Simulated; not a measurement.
# CH6SiZn at 3 levels of theory: results, times and hardware

CH6SiZn has 9 atoms, and is taken here with a charge of +1 and with spin multiplicity 2. A run at the PBE0-D4/def2-TZVP level (152 basis functions) finished in 1.6 s, on 4 threads of an Intel Xeon 6975P-C (Granite Rapids), building on an earlier run. Every run below took under ten seconds.

Neighbour distances: Zn–Si 2.38 Å, Zn–C 1.95 Å, Si–H 1.51 Å, C–H 1.11 Å. Single points, run with an electronic-structure code. Settings: def2-TZVP (152 functions); unrestricted; no search from other starts; started from an earlier run. Each run used 4 threads of an Intel Xeon 6975P-C (Granite Rapids).

| Method | Energy (hartree) | Wall time |
| --- | --- | --- |
| PBE-D4 | −2109.81088 | 1.4 s |
| r²SCAN-D4 | −2110.21754 | 2.2 s |
| PBE0-D4 | −2109.86229 | 1.6 s |

No ratio to PBE-D4 is drawn for r²SCAN-D4 or PBE0-D4, because of a start from an earlier run.

The PBE0-D4 run was launched with `dft run in.yaml --threads 4 --pin off --events-out ev --progress --plain --max-ram 3916MiB`.

Times are wall-clock times, each measured once on a host shared with other jobs, which makes it rough. The program was a development build of December 2026, and later builds may differ in speed. Results belong to these settings; their convergence is not shown here.
